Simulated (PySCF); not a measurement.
# What PBE and PBE0 cost for C3H3FN2O

C3H3FN2O (SMILES FCc1ncno1) has 10 atoms, and is taken here as neutral and with spin multiplicity 1. An NMR calculation at the PBE0/pcSseg-0 level (69 basis functions) took 5.4 s in PySCF, on 1 thread of an AMD EPYC 9R14 (Zen 4). Every run below took under a minute.

Neighbour distances include: C–F 1.37 Å, N–O 1.35 Å, C–O 1.33 Å, C–N 1.30 to 1.36 Å. NMR calculations, run with PySCF 2.14.0 (with in-house routines). Settings: density fitting. Hardware for each run: 1 thread of an AMD EPYC 9R14 (Zen 4).

| Method | Basis | Mean C shielding (ppm) | Mean H shielding (ppm) | HOMO–LUMO gap (eV) | Wall time | Notes |
| --- | --- | --- | --- | --- | --- | --- |
| PBE | pcSseg-1 (134 functions) | 42.8 | 24.71 | 5.04 | 11 s |  |
| PBE0 | pcSseg-0 (69 functions) | 44.1 | 25.95 | 7.42 | 5.4 s | also fields on a grid |

No cost ratio is given, since the runs differ in settings.

Each time is the wall time of a single run on a shared host, where other jobs can slow it. The results hold for the settings shown, and need not be converged.
